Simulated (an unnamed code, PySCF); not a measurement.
# AlCl2 at 15 levels of theory: results, times and hardware

AlCl2 has 3 atoms, and is taken here with a charge of +1 and with spin multiplicity 1. A run at the CCSD(T)/def2-QZVPP level (210 basis functions) took 22 s in the unnamed code, on 1 thread of an Arm Neoverse V2. Every run below took under a minute.

Neighbour distances: Al–Cl 2.10 Å. Single points, computed with the unnamed code.

| Method | Basis | Energy (hartree) | Correlation energy (hartree) | HOMO–LUMO gap (eV) | Wall time | Hardware | Notes |
| --- | --- | --- | --- | --- | --- | --- | --- |
| LDA | cc-pVDZ (54 functions) | −1158.57523 | – | – | 0.39 s | 1 thread, Intel Xeon 6975P-C (Granite Rapids) |  |
| PBE | cc-pVDZ (54 functions) | −1162.09711 | – | 2.15 | 0.54 s | 1 thread, Intel Xeon 6975P-C (Granite Rapids) |  |
| r²SCAN | cc-pVDZ (54 functions) | −1162.52127 | – | – | 1.3 s | 1 thread, Intel Xeon 6975P-C (Granite Rapids) | also forces |
| HF | cc-pVDZ (54 functions) | −1160.72229 | – | – | 0.42 s | 1 thread, Intel Xeon 6975P-C (Granite Rapids) | unrestricted |
| B3LYP | cc-pVDZ (54 functions) | −1162.65451 | – | – | 0.66 s | 1 thread, Intel Xeon 6975P-C (Granite Rapids) |  |
| HSE06 | cc-pVDZ (54 functions) | −1162.17053 | – | – | 0.78 s | 1 thread, Intel Xeon 6975P-C (Granite Rapids) |  |
| ωB97M-V | cc-pVDZ (54 functions) | −1162.55576 | – | 8.27 | 2.9 s | 1 thread, Intel Xeon 6975P-C (Granite Rapids) | also forces |
| B2PLYP | cc-pVDZ (54 functions) | −1162.20376 | – | – | 0.96 s | 1 thread, Intel Xeon 6975P-C (Granite Rapids) | 15 frozen orbitals |
| RPA@PBE | cc-pVDZ (54 functions) | −1161.20597 | −0.50997 | – | 0.87 s | 1 thread, Intel Xeon 6975P-C (Granite Rapids) | 15 frozen orbitals |
| CCSD(T) | cc-pVDZ (54 functions) | −1161.06893 | −0.34665 | – | 1.3 s | 1 thread, Intel Xeon 6975P-C (Granite Rapids) | 15 frozen orbitals; also forces |
| CCSD(T) | def2-TZVPP (126 functions) | −1161.23129 | −0.47808 | – | 5.0 s | 1 × NVIDIA H100 + 2 threads, AMD EPYC 7R13 (Zen 3) | 15 frozen orbitals |
| CCSD(T) | def2-QZVPP (210 functions) | −1161.30697 | −0.52148 | – | 22 s | 1 thread, Arm Neoverse V2 | 15 frozen orbitals |
| BCCD(T) | cc-pVDZ (54 functions) | −1161.06894 | −0.34665 | – | 0.57 s | 1 thread, Intel Xeon 6975P-C (Granite Rapids) | 15 frozen orbitals |
| CCSDT(Q) | cc-pVDZ (54 functions) | −1161.07076 | −0.34847 | – | 6.5 s | 1 thread, Intel Xeon 6975P-C (Granite Rapids) | 15 frozen orbitals |

At the same numerical settings on the same kind of machine, ωB97M-V/cc-pVDZ took about 2.3 times as long as r²SCAN/cc-pVDZ, and CCSD(T)/cc-pVDZ about as long. No ratio to r²SCAN/cc-pVDZ is drawn for the other higher levels, since the runs differ in hardware or settings. CCSDT(Q)/cc-pVDZ lies 1.83 millihartree below CCSD(T)/cc-pVDZ.

Neighbour distances: Al–Cl 2.10 Å. Single points, run with PySCF 2.14.0. Settings: STO-3G (27 functions). Hardware for each run: 1 thread of an Arm Neoverse V2.

| Method | Energy (hartree) | Correlation energy (hartree) | HOMO–LUMO gap (eV) | Notes |
| --- | --- | --- | --- | --- |
| PBE | −1149.18860 | – | 2.05 |  |
| r²SCAN | −1149.70160 | – | 2.43 |  |
| B3LYP | −1149.73055 | – | 3.71 |  |
| B2PLYP | −1149.29975 | – | – | 15 frozen orbitals |
| MP2 | −1148.10854 | −0.04142 | – | 15 frozen orbitals |
| CISD | −1148.11965 | −0.05253 | – | 15 frozen orbitals |
| CCSD(T) | −1148.12344 | −0.05632 | – | 15 frozen orbitals |
| CCSDT | −1148.12432 | −0.05720 | – | 15 frozen orbitals |

No ratio to PBE is drawn for the higher levels, because of a very short run. CCSDT lies 0.88 millihartree below CCSD(T).

The CCSD(T)/def2-QZVPP run was launched with `dft run in.yaml --threads 1 --pin off --events-out ev --progress --plain --max-ram 2393MiB`.

Times are wall-clock times, each measured once on a shared host, where other jobs can slow it. Other jobs may have used the GPU too. The unnamed code was a development build of December 2026, and later builds may differ in speed. Unless noted, its times include a search for a lower state from other starts. The results hold for the settings shown, and need not be converged.
